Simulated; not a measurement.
# The cost of calculations on CBBrO

CBBrO (SMILES Br[B-]1=[C+]O1) has 4 atoms, and is taken here as neutral and with spin multiplicity 1. A run at the r²SCAN-D4/def2-SVP level (74 basis functions) took 5.7 s, on 1 thread of an Intel Xeon at 2.5 GHz (Skylake/Cascade Lake). Every run below took under ten seconds.

Neighbour distances: B–Br 1.84 Å, C–O 1.31 Å, B–O 1.38 Å, B–C 1.50 Å. Single points, computed with an electronic-structure code. Hardware for each run: 1 thread of an Intel Xeon at 2.5 GHz (Skylake/Cascade Lake).

| Method | Basis | Energy (hartree) | HOMO–LUMO gap (eV) | Wall time | Notes |
| --- | --- | --- | --- | --- | --- |
| r²SCAN-D4 | def2-SVP (74 functions) | −2711.75008 | 2.17 | 5.7 s | no search from other starts |
| HF | STO-3G (33 functions) | −2680.22143 | – | 1.2 s |  |

No cost ratio is given, since the runs differ in settings. A busy host probably lengthened the run of r²SCAN-D4/def2-SVP.

The r²SCAN-D4/def2-SVP run was launched with `dft run input.yaml --threads 1 --pin off --max-ram 2610MiB --events-out events.jsonl --progress --plain --runs-dir runs`.

Each time is the wall time of a single run on a host shared with other jobs, which makes it rough. The times of the program are those of a development build of December 2026. Unless noted, its times include a search for a lower state from other starts. The results hold for the settings shown, and need not be converged.
